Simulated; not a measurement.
# How long does B3LYP take for C3H12GaN?

C3H12GaN has 17 atoms, and is taken here as neutral and with spin multiplicity 3, which need not be its ground state. A run at the B3LYP-D4/def2-TZVPD level (310 basis functions) needed 50 s, on 4 threads of an Arm Neoverse V2. Every run below took under a minute.

Neighbour distances: Ga–N 1.87 Å, Ga–C 1.84 to 2.46 Å, N–H 0.87 to 1.26 Å, C–H 0.70 to 1.24 Å. No bond of normal length joins C3H9GaN, H, H and H, which come within 1.45 Å. The geometry need not be a minimum. Single point with forces, run with an electronic-structure code. Settings: def2-TZVPD (310 functions); unrestricted. B3LYP-D4 took 50 s on 4 threads of an Arm Neoverse V2. Result: energy −2100.64901 hartree, dipole 3.88 D.

Another geometry was used too. Neighbour distances: Ga–N 2.17 Å, Ga–C 1.81 to 2.06 Å, N–H 0.97 to 1.12 Å, C–H 1.01 to 1.29 Å. The geometry need not be a minimum. Single point with forces, run with an electronic-structure code. Settings: def2-TZVPP (340 functions); unrestricted. B97 took 38 s on 4 threads of an Arm Neoverse V2. Result: energy −2100.81554 hartree, dipole 2.66 D.

The B3LYP-D4/def2-TZVPD run was launched with `dft run in.yaml --threads 4 --pin off --events-out ev --progress --plain --max-ram 11315MiB`.

Each time is the wall time of a single run on a host shared with other jobs, which makes it rough. The program was a development build of December 2026, and later builds may differ in speed. Unless noted, its times include a search for a lower state from other starts. Results belong to these settings; their convergence is not shown here.
